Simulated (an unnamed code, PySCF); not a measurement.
# C4H3FN2 at 7 levels of theory: results, times and hardware

C4H3FN2 (SMILES Fc1ncccn1) has 10 atoms, and is taken here as neutral and with spin multiplicity 1.

Neighbour distances: C–F 1.32 Å, C–N 1.31 to 1.33 Å, C–C 1.38 Å, C–H 1.08 to 1.09 Å. NMR calculations, run with PySCF 2.14.0 (with in-house routines). Settings: pcSseg-2 (294 functions); density fitting. Hardware for each run: 1 thread of an Arm Neoverse V1.

| Method | Mean C shielding (ppm) | Mean H shielding (ppm) | HOMO–LUMO gap (eV) | Wall time | Notes |
| --- | --- | --- | --- | --- | --- |
| KT3 | 33.3 | 23.58 | 4.00 | 47 s |  |
| B97-2 | 26.7 | 23.37 | 5.93 | 31 s |  |
| PBE0 | 24.3 | 23.19 | 6.25 | 33 s | also field gradients |
| ωB97X-D | 22.9 | 23.29 | 9.96 | 42 s |  |

On like hardware and at like settings, ωB97X-D took about 0.90 times as long as KT3. A ratio under one can come from fewer iterations or a quieter host. No ratio to KT3 is drawn for PBE0, since the runs differ in settings.

Another geometry was used too. Neighbour distances: C–F 1.32 Å, C–N 1.32 to 1.33 Å, C–C 1.40 Å, C–H 1.09 to 1.10 Å. Single points, run with the unnamed code. Each one ran with 2 threads of an Intel Xeon.

| Method | Basis | Energy (hartree) | Correlation energy (hartree) | Notes |
| --- | --- | --- | --- | --- |
| MP2 | def2-TZVPP (259 functions) | −362.94330 | −1.24791 | 7 frozen orbitals |
| CCSD(T) | def2-SVP (113 functions) | −362.34322 | −1.07010 | 7 frozen orbitals |

Another geometry was used too. Neighbour distances: C–F 1.32 Å, C–N 1.31 to 1.32 Å, C–C 1.39 Å, C–H 1.08 Å. Single point, run with the unnamed code. Settings: def2-SVP (113 functions); no search from other starts. r²SCAN-D4 result: energy −363.11143 hartree.

The MP2/def2-TZVPP run was launched with `dft run input.yaml --threads 2 --pin off --max-ram 4350MiB --events-out events.jsonl --progress --plain --runs-dir runs`.

Times are wall-clock times, each measured once on a host shared with other jobs, which makes it rough. The unnamed code was a development build of December 2026. The results hold for the settings shown, and need not be converged.
